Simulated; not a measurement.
# Timings for B2SiH4S: PBE, PBE0 and more

B2SiH4S has 8 atoms, and is taken here as neutral and with spin multiplicity 1. A geometry optimisation at the PBE0/def2-SVP level (84 basis functions) took 31 s, on 1 thread of an Arm Neoverse V1.

Neighbour distances at the start include: Si–S 2.56 Å, B–S 1.82 to 1.84 Å, B–Si 1.87 to 1.92 Å, Si–H 1.48 to 1.50 Å. Geometry optimisations, computed with an electronic-structure code.

| Method | Basis | Energy (hartree) | Dipole (D) | Wall time | Hardware | Notes |
| --- | --- | --- | --- | --- | --- | --- |
| PBE-D4 | def2-SVP (84 functions) | −739.12402 | 0.05 | 18 s | 2 threads, Arm Neoverse V1 |  |
| r²SCAN-D4 | STO-3G (32 functions) | −731.35197 | 0.27 | 23 s | 1 thread, Arm Neoverse V2 |  |
| PBE0 | def2-SVP (84 functions) | −739.19432 | 0.16 | 31 s | 1 thread, Arm Neoverse V1 | no search from other starts |

No ratio to PBE-D4/def2-SVP is drawn for r²SCAN-D4/STO-3G or PBE0/def2-SVP, since the runs differ in hardware and settings.

The PBE0/def2-SVP run was launched with `dft run input.yaml --threads 1 --pin off --max-ram 2048MiB --backend cpu --events-out ev --progress --plain --runs-dir out`.

Each time is the wall time of a single run on a host shared with other jobs, which makes it rough. The times of the program are those of a development build of December 2026. Unless noted, its times include a search for a lower state from other starts. Results belong to these settings; their convergence is not shown here.
